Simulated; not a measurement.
Si2H5F at 2 levels of theory: results, times and hardware

Si2H5F has 8 atoms, and is taken here as neutral and with spin multiplicity 1. A run at the r²SCAN-D4/def2-SVP level (75 basis functions) finished in 3.6 s, on 1 thread of an Intel Xeon at 2.5 GHz (Skylake/Cascade Lake).

Neighbour distances: Si–Si 2.21 Å, Si–F 1.63 Å, Si–H 1.46 to 1.48 Å. No bond of normal length joins Si2H3F, H and H, which come within 0.79 Å. Single points, computed with an electronic-structure code. Each run used 1 thread of an Intel Xeon at 2.5 GHz (Skylake/Cascade Lake).

Method     Basis                    Energy (hartree)  Wall time  Notes
r²SCAN-D4  def2-SVP (75 functions)  −681.41120        3.6 s      no search from other starts
HF         STO-3G (28 functions)    −672.00591        0.45 s

No cost ratio is given, since the runs differ in settings.

The r²SCAN-D4/def2-SVP run was launched with:
    dft run input.yaml --threads 1 --pin off --max-ram 2610MiB --events-out events.jsonl --progress --plain --runs-dir runs

Each time is the wall time of a single run on a host shared with other jobs, which makes it rough. The program was a development build of December 2026, and later builds may differ in speed. Unless noted, its times include a search for a lower state from other starts. The results hold for the settings shown, and need not be converged.
